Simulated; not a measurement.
# Timings for Ca5Sb3: PBE and r²SCAN

The system is a crystal of composition Ca5Sb3. A relaxation of cell and atoms at the r²SCAN level (16 atoms, 4×4×5 k mesh) took 78 s, on 6 threads of an Intel Xeon Platinum 8259CL (Cascade Lake).

Starting cell: 16 atoms, space group P6_3/mcm, edges of 9.031, 9.031 and 7.025 Å, angles of 90°, 90° and 120°, 31.02 Å³ per atom. Relaxations of cell and atoms, run with an electronic-structure code. Settings: no spin polarisation.
- PBE-D3(BJ) (plane waves to 420 eV with PAW; 6×6×6 mesh): 9.9 min on 1 thread of an Intel Xeon at 2.7 GHz; relaxed volume 29.57 Å³/atom, no gap
- r²SCAN (plane waves to 500 eV with PAW (an earlier set); 4×4×5 mesh): 78 s on 6 threads of an Intel Xeon Platinum 8259CL (Cascade Lake); relaxed volume 31.05 Å³/atom, no gap

No ratio is drawn from the two times, since the runs differ in hardware and settings.

The r²SCAN run was launched with `dft run input.yaml --threads 6 --pin off --max-ram 14336MiB --backend cpu --events-out ev --progress --plain --runs-dir out`.

Times are wall-clock times, each measured once on a host shared with other jobs, which makes it rough. The times of the program are those of a development build of December 2026. The results hold for the settings shown, and need not be converged.
